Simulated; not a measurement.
# What PBEsol and HSE06 cost for AgSi32C32

The system is a supercell of composition AgSi32C32. A run at the HSE06 level (65 atoms, 1×1×1 shifted k mesh) needed 42 s, on one NVIDIA H100 GPU and 4 threads of an AMD EPYC 7R13 (Zen 3). Every run below took under a minute.

Cell: 65 atoms, edges of 8.714 Å, angles of 90°, 10.18 Å³ per atom. Single point with forces, populations and analysis of states, computed with an electronic-structure code. Settings: plane waves to 420 eV with PAW; a 1×1×1 shifted k mesh; spin-polarised; symmetry off. HSE06 took 42 s on one NVIDIA H100 GPU and 4 threads of an AMD EPYC 7R13 (Zen 3). Result: largest force 0.085 eV/Å.

At one k point in this cell, the results of HSE06 may be off.

Starting cell: 65 atoms, edges of 8.714 Å, angles of 90°, 10.18 Å³ per atom. Its atoms' positions may differ from those above. Relaxation of the atoms, run with an electronic-structure code. Further output: populations and fields on a grid. Settings: plane waves to 420 eV with PAW; a 1×1×1 shifted k mesh; spin-polarised; symmetry off. PBEsol took 28 s on one NVIDIA H100 GPU and 4 threads of an AMD EPYC 7R13 (Zen 3). Result: gap 0.14 eV, net moment 1.00 μB.

The HSE06 run was launched with `dft run in.yaml --threads 4 --pin off --max-ram 38950MiB --runs-dir r --events-out ev --progress --plain --backend cuda --devices 0, --max-vram 37GiB`.

Times are wall-clock times, each measured once on a host shared with other jobs, which makes it rough. Other jobs may have used the GPU too. The program was a development build of December 2026, and later builds may differ in speed. With spin, its times can include a search for a lower state. Gaps lie between the cell's highest filled and lowest empty level on the k mesh. The 1×1×1 mesh is coarse, and a denser one would cost more. Results belong to these settings; their convergence is not shown here.
